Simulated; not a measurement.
# BSiHClF at 6 levels of theory: results, times and hardware

BSiHClF has 5 atoms, and is taken here as neutral and with spin multiplicity 1. A run at the CCSD(T)/def2-TZVPP level (160 basis functions) took 42 s, on 2 threads of an Arm Neoverse N1.

Neighbour distances: Si–Cl 2.10 Å, Si–F 1.59 Å, B–Si 2.11 Å, Si–H 1.48 Å. Single points, computed with an electronic-structure code. Settings: def2-TZVPP (160 functions). Each run used 2 threads of an Arm Neoverse N1.
- PBE-D4: 2.7 s; energy −874.54360 hartree
- r²SCAN-D4: 5.5 s; energy −874.89490 hartree
- B3LYP-D4: 3.6 s; energy −875.05762 hartree
- PBE0-D4: 3.8 s; energy −874.60866 hartree, HOMO–LUMO gap 3.37 eV
- ωB97M-V: 13 s; energy −874.93972 hartree
- CCSD(T) (12 frozen orbitals): 42 s; energy −873.86493 hartree, correlation energy −0.69178 hartree

On like hardware and at like settings, r²SCAN-D4 took about 2.1 times as long as PBE-D4, ωB97M-V about 4.9 times and CCSD(T) about 16 times.

The CCSD(T) run was launched with `dft run in.yaml --threads 2 --pin off --events-out ev --progress --plain --max-ram 4352MiB`.

Each time is the wall time of a single run on a host shared with other jobs, which makes it rough. The times of the program are those of a development build of December 2026. Unless noted, its times include a search for a lower state from other starts. Results belong to these settings; their convergence is not shown here.
